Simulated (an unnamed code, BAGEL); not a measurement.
# What PBE and B3LYP cost for C3H6N

C3H6N has 10 atoms, and is taken here with a charge of +1 and with spin multiplicity 1. A run at the B3LYP/cc-pVDZ level (86 basis functions) finished in 13 s in BAGEL, on 1 thread of an Intel Xeon Platinum 8259CL (Cascade Lake). Every run below took under a minute.

Neighbour distances: C–N 1.25 Å, C–C 1.47 to 1.49 Å, N–H 1.02 Å, C–H 1.07 to 1.10 Å. Single points, run with BAGEL 1.2.2. Settings: cc-pVDZ (86 functions); density fitting with qzvpp-jkfit. Hardware for each run: 1 thread of an Intel Xeon Platinum 8259CL (Cascade Lake).
- HF: 1.4 s; energy −171.19751 hartree, HOMO–LUMO gap 9.83 eV
- B3LYP: 13 s; energy −172.29214 hartree, HOMO–LUMO gap 1.63 eV
- PBE0: 13 s; energy −172.08026 hartree, HOMO–LUMO gap 1.97 eV

No ratio to HF is drawn for B3LYP or PBE0, because of a very short run.

Neighbour distances at the start: C–N 1.14 Å, C–C 1.43 to 1.54 Å, N–H 1.01 Å, C–H 1.06 to 1.10 Å. Geometry optimisation, run with the unnamed code. Settings: def2-SVP (86 functions). PBE-D4 took 40 s on 2 threads of an Arm Neoverse V1. Result: energy −171.95847 hartree.

The B3LYP/cc-pVDZ run was launched with `BAGEL_NUM_THREADS=1 BAGEL dft.json > dft.out`.

Each time is the wall time of a single run on a shared host, where other jobs can slow it. The times of the unnamed code are those of a development build of December 2026. Unless noted, its times include a search for a lower state from other starts. Results belong to these settings; their convergence is not shown here.
